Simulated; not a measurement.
# Ga35N36H2 at 3 levels of theory: results, times and hardware

The system is a supercell of composition Ga35N36H2 with a charge of −1 per cell. A run at the HSE06 level (73 atoms, 1×1×1 shifted k mesh) finished in 14 s, on one NVIDIA H100 GPU and 4 threads of an AMD EPYC 7R13 (Zen 3), building on an earlier run.

Cell: 73 atoms, edges of 9.656, 9.656 and 10.487 Å, angles of 90°, 90° and 120°, 11.60 Å³ per atom. Single points with forces, computed with an electronic-structure code. Settings: no spin polarisation. Each one ran with one NVIDIA H100 GPU and 4 threads of an AMD EPYC 7R13 (Zen 3).
- PBE (plane waves to 420 eV with PAW (an earlier set); 2×2×2 shifted mesh; started from an earlier run; also populations and analysis of states): 6.8 s; gap 2.17 eV, largest force 0.149 eV/Å
- r²SCAN (plane waves to 500 eV with PAW (an earlier set); 2×2×2 shifted mesh): 3.8 s; gap 2.55 eV, largest force 0.465 eV/Å
- HSE06 (plane waves to 420 eV with PAW (an earlier set); 1×1×1 shifted mesh; started from an earlier run; also populations and analysis of states): 14 s; gap 4.11 eV, largest force 0.436 eV/Å

No ratio to PBE is drawn for r²SCAN or HSE06, since the runs differ in settings.

Times are wall-clock times, each measured once on a host shared with other jobs, which makes it rough. Other jobs may have used the GPU too. The program was a development build of December 2026, and later builds may differ in speed. Gaps lie between the cell's highest filled and lowest empty level on the k mesh. The 1×1×1 mesh is coarse, and a denser one would cost more. Results belong to these settings; their convergence is not shown here.
